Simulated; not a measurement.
# Timings for Li32Te3Se13: PBEsol and HSE06

The system is a periodic cell of composition Li32Te3Se13. A run at the HSE06 level (96 atoms, 1×1×1 k mesh) finished in 32 s, on one NVIDIA GB200 GPU and 8 threads of an Arm Neoverse V2. Every run below took under a minute.

Cell: 96 atoms, space group P1, edges of 12.080 Å, angles of 90°, 18.36 Å³ per atom. Single point with forces, populations and analysis of states, run with an electronic-structure code. Settings: plane waves to 420 eV with PAW; a 1×1×1 k mesh; no spin polarisation. HSE06 took 32 s on one NVIDIA GB200 GPU and 8 threads of an Arm Neoverse V2. Result: gap 3.43 eV, largest force 0.021 eV/Å.

Starting cell: 96 atoms, space group P1, edges of 12.083 Å, angles of 90°, 18.37 Å³ per atom. Relaxation of the atoms and part of the cell, computed with an electronic-structure code. Further output: populations. Settings: plane waves to 420 eV with PAW; a 1×1×1 shifted k mesh; no spin polarisation; symmetry off. PBEsol took 4.6 s on one NVIDIA GB200 GPU and 8 threads of an Arm Neoverse V2. Result: relaxed volume 18.36 Å³/atom, gap 3.14 eV.

The HSE06 run was launched with `dft run in.yaml --threads 8 --pin off --max-ram 118750MiB --runs-dir r --events-out ev --progress --plain --backend cuda --devices 0, --max-vram 170GiB`.

Times are wall-clock times, each measured once on a host shared with other jobs, which makes it rough. Other jobs may have used the GPU too. The program was a development build of December 2026, and later builds may differ in speed. Gaps are read on the k mesh, which can miss the band edges. The results hold for the settings shown, and need not be converged.
